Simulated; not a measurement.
# How long does CCSD(T) take for CH3AlMgO?

CH3AlMgO (SMILES [CH3][Al]1[O][Mg]1) has 7 atoms, and is taken here as neutral and with spin multiplicity 1. A run at the CCSD(T)/def2-TZVP level (149 basis functions) finished in 54 s, on 1 thread of an Arm Neoverse V1.

Neighbour distances include: Mg–Al 2.63 Å, Al–O 1.68 Å, Mg–O 1.90 Å, Al–C 1.95 Å. Single points, run with an electronic-structure code. Each one ran with 1 thread of an Arm Neoverse V1.

| Method | Basis | Energy (hartree) | Correlation energy (hartree) | HOMO–LUMO gap (eV) | Dipole (D) | Wall time | Notes |
| --- | --- | --- | --- | --- | --- | --- | --- |
| PBE0 | def2-TZVPD (182 functions) | −557.38890 | – | 2.55 | 0.98 | 9.6 s | also forces |
| CCSD(T) | def2-TZVP (149 functions) | −556.82243 | −0.73840 | – | – | 54 s | 8 frozen orbitals |

No cost ratio is given, since the runs differ in settings.

Another geometry was used too. Neighbour distances include: Mg–Al 2.57 Å, Al–O 1.63 Å, Mg–O 1.79 Å, Al–C 2.02 Å. Single point, computed with an electronic-structure code. Settings: def2-SVP (79 functions); no search from other starts. r²SCAN-D4 took 3.0 s on 1 thread of an Arm Neoverse V1. Result: energy −557.32003 hartree.

The CCSD(T)/def2-TZVP run was launched with `dft run input.yaml --threads 1 --pin off --max-ram 2610MiB --events-out events.jsonl --progress --plain --runs-dir runs`.

Each time is the wall time of a single run on a shared host, where other jobs can slow it. The program was a development build of December 2026, and later builds may differ in speed. Unless noted, its times include a search for a lower state from other starts. The results hold for the settings shown, and need not be converged.
